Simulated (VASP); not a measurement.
The cost of calculations on NbNTe

The system is a crystal of composition NbNTe. A relaxation of cell and atoms at the r²SCAN-D4 level (6 atoms, 6×6×2 k mesh) needed 61 min in VASP, with 1 MPI rank on an AMD EPYC (Zen 5).

Starting cell: 6 atoms, space group P4/nmm, edges of 3.584, 3.584 and 9.546 Å, angles of 90°, 20.44 Å³ per atom. Relaxations of cell and atoms, run with VASP 6.6.1. Settings: a 6×6×2 k mesh; no spin polarisation.

Method     Basis                       Relaxed volume (Å³/atom)  Gap (eV)  Wall time  Hardware
PBE        PAW (N, Nb_sv, Te), 600 eV  20.21                     none      7.6 min    1 MPI rank, Intel Xeon
RPBE       PAW (N, Nb_sv, Te), 600 eV  23.18                     none      21 min     1 MPI rank, Intel Xeon Platinum 8488C (Sapphire Rapids)
r²SCAN-D4  PAW (N, Nb_sv, Te), 660 eV  19.14                     none      61 min     1 MPI rank, AMD EPYC (Zen 5)

No ratio to PBE is drawn for r²SCAN-D4, since the runs differ in hardware and settings. The time of r²SCAN-D4 includes a first relaxation with PBE, which took 4.9 min.

Each step of the r²SCAN-D4 run was launched with:
    mpirun -np 1 vasp_std > vasp.out

Each time is the wall time of a single run on a shared host, where other jobs can slow it. Results belong to these settings; their convergence is not shown here.
